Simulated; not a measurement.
Ga32P31 at 2 levels of theory: results, times and hardware

The system is a supercell of composition Ga32P31 with a charge of +2 per cell. A run at the HSE06 level (63 atoms, 1×1×1 shifted k mesh) took 2.3 min, on one NVIDIA H100 GPU and 4 threads of an AMD EPYC 7R13 (Zen 3). Every run below took under five minutes.

Cell: 63 atoms, edges of 10.877 Å, angles of 90°, 20.43 Å³ per atom. Single point with forces, populations and analysis of states, computed with an electronic-structure code. Settings: plane waves to 420 eV with PAW; a 1×1×1 shifted k mesh; spin-polarised; symmetry off. HSE06 took 2.3 min on one NVIDIA H100 GPU and 4 threads of an AMD EPYC 7R13 (Zen 3). Result: largest force 0.126 eV/Å.

At one k point in this cell, the results of HSE06 may be off.

Starting cell: 63 atoms, edges of 10.877 Å, angles of 90°, 20.43 Å³ per atom. Its atoms' positions may differ from those above. Relaxation of the atoms, computed with an electronic-structure code. Further output: populations. Settings: plane waves to 420 eV with PAW; a 1×1×1 shifted k mesh; spin-polarised; symmetry off. PBEsol took 39 s on one NVIDIA H100 GPU and 4 threads of an AMD EPYC 7R13 (Zen 3). Result: no gap, net moment 0.82 μB.

The HSE06 run was launched with:
    dft run in.yaml --threads 4 --pin off --max-ram 61750MiB --runs-dir r --events-out ev --progress --plain --backend cuda --devices 0, --max-vram 37GiB

Times are wall-clock times, each measured once on a host shared with other jobs, which makes it rough. Other jobs may have used the GPU too. The program was a development build of December 2026, and later builds may differ in speed. With spin, its times can include a search for a lower state. The 1×1×1 mesh is coarse, and a denser one would cost more. Results belong to these settings; their convergence is not shown here.
